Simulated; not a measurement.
# AlBH2OCl: results and run times by method

AlBH2OCl (SMILES [Al][O][BH2-]Cl) has 6 atoms, and is taken here with a charge of −1 and with spin multiplicity 1. A run at the r²SCAN-D4/def2-SVPD level (110 basis functions) finished in 1.5 s, on 2 threads of an Arm Neoverse V2.

Neighbour distances: B–Cl 1.90 Å, Al–O 1.63 Å, B–O 1.44 Å, B–H 1.21 Å. Single points, computed with an electronic-structure code. Each run used 2 threads of an Arm Neoverse V2.

| Method | Basis | Energy (hartree) | Wall time | Notes |
| --- | --- | --- | --- | --- |
| r²SCAN-D4 | def2-SVPD (110 functions) | −803.67476 | 1.5 s | no search from other starts |
| HF | STO-3G (30 functions) | −792.96522 | 0.10 s |  |

No ratio is drawn from the two times, since the runs differ in settings.

The r²SCAN-D4/def2-SVPD run was launched with `dft run input.yaml --threads 2 --pin off --max-ram 4350MiB --events-out events.jsonl --progress --plain --runs-dir runs`.

Each time is the wall time of a single run on a shared host, where other jobs can slow it. The program was a development build of December 2026, and later builds may differ in speed. Unless noted, its times include a search for a lower state from other starts. Results belong to these settings; their convergence is not shown here.
